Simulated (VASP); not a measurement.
# What LDA and r²SCAN cost for MnInI3

The system is a crystal of composition MnInI3. A run at the r²SCAN level (5 atoms, 6×6×6 k mesh) needed 9.2 min in VASP, with 1 MPI rank on an Intel Xeon Platinum 8559C (Emerald Rapids). Every run below took under ten minutes.

Cell: 5 atoms, space group Pm-3m, edges of 6.229 Å, angles of 90°, 48.34 Å³ per atom. Single point, run with VASP 6.6.1. Settings: plane waves to 520 eV with PAW (I, In_d, Mn_pv); a 6×6×6 k mesh; no spin polarisation. r²SCAN took 9.2 min with 1 MPI rank on an Intel Xeon Platinum 8559C (Emerald Rapids). Result: no gap, pressure −2.2 GPa.

The time of r²SCAN includes a first step with PBE, which took 86 s.

Another cell: 5 atoms, space group Pm-3m, edges of 6.369 Å, angles of 90°, 51.68 Å³ per atom. Single point, computed with VASP 6.6.1. Settings: plane waves to 500 eV with PAW (I, In_d, Mn_pv); a 6×6×6 k mesh; no spin polarisation. LDA took 3.2 min with 1 MPI rank on an Intel Xeon Platinum 8481C (Sapphire Rapids). Result: no gap, pressure −3.8 GPa.

Each step of the r²SCAN run was launched with `mpirun -np 1 vasp_std > vasp.out`.

Each time is the wall time of a single run on a shared host, where other jobs can slow it. The results hold for the settings shown, and need not be converged.
